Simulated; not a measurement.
# Timings for Na2I2: PBE, PBE0 and more

Na2I2 has 4 atoms, and is taken here with a charge of −1 and with spin multiplicity 2. A run at the PBE0-D4/def2-TZVPD level (188 basis functions) needed 9.5 s, on 4 threads of an Arm Neoverse V1, building on an earlier run. Every run below took under a minute.

Neighbour distances: Na–I 2.92 Å, Na–Na 3.46 Å. Single points, run with an electronic-structure code. Settings: def2-TZVPD (188 functions); unrestricted; no search from other starts; core potential; started from an earlier run. Each run used 4 threads of an Arm Neoverse V1.
- PBE-D4: 4.8 s; energy −919.97808 hartree
- r²SCAN-D4: 13 s; energy −920.40920 hartree
- PBE0-D4: 9.5 s; energy −920.06108 hartree

No ratio to PBE-D4 is drawn for r²SCAN-D4 or PBE0-D4, because of a start from an earlier run. The highest filled level lies above zero in at least one run, where the extra charge is then held only by the finite basis.

The PBE0-D4 run was launched with `dft run in.yaml --threads 4 --pin off --events-out ev --progress --plain --max-ram 3916MiB`.

Each time is the wall time of a single run on a host shared with other jobs, which makes it rough. The program was a development build of December 2026, and later builds may differ in speed. Results belong to these settings; their convergence is not shown here.
